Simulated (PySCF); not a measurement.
# C5H8ClF at 2 levels of theory: results, times and hardware

C5H8ClF (SMILES CC(F)=C(C)CCl) has 15 atoms, and is taken here as neutral and with spin multiplicity 1. A TDDFT calculation at the PBE0/def2-SVPD level (214 basis functions) needed 39 s in PySCF, on 1 thread of an Arm Neoverse V2.

Neighbour distances: C–Cl 1.80 Å, C–F 1.36 Å, C–C 1.33 to 1.50 Å, C–H 1.09 Å. TDDFT calculation with polarisability and fields on a grid, run with PySCF 2.14.0 (with in-house routines). Settings: def2-SVPD (214 functions); density fitting. PBE0 (6 singlets and 2 triplets) took 39 s on 1 thread of an Arm Neoverse V2. Result: lowest singlet excitation 5.86 eV, HOMO–LUMO gap 6.61 eV.

Another geometry was used too. Neighbour distances: C–Cl 1.81 Å, C–F 1.34 Å, C–C 1.34 to 1.50 Å, C–H 1.10 Å. TDDFT calculation with polarisability, computed with PySCF 2.14.0 (with in-house routines). Settings: def2-SVPD (214 functions); density fitting; continuum solvent, acetone. ωB97X-D (6 singlets) took 24 s on 1 thread of an Intel Xeon Platinum 8581C (Emerald Rapids). Result: lowest singlet excitation 6.36 eV, HOMO–LUMO gap 10.35 eV.

Times are wall-clock times, each measured once on a shared host, where other jobs can slow it. Results belong to these settings; their convergence is not shown here.
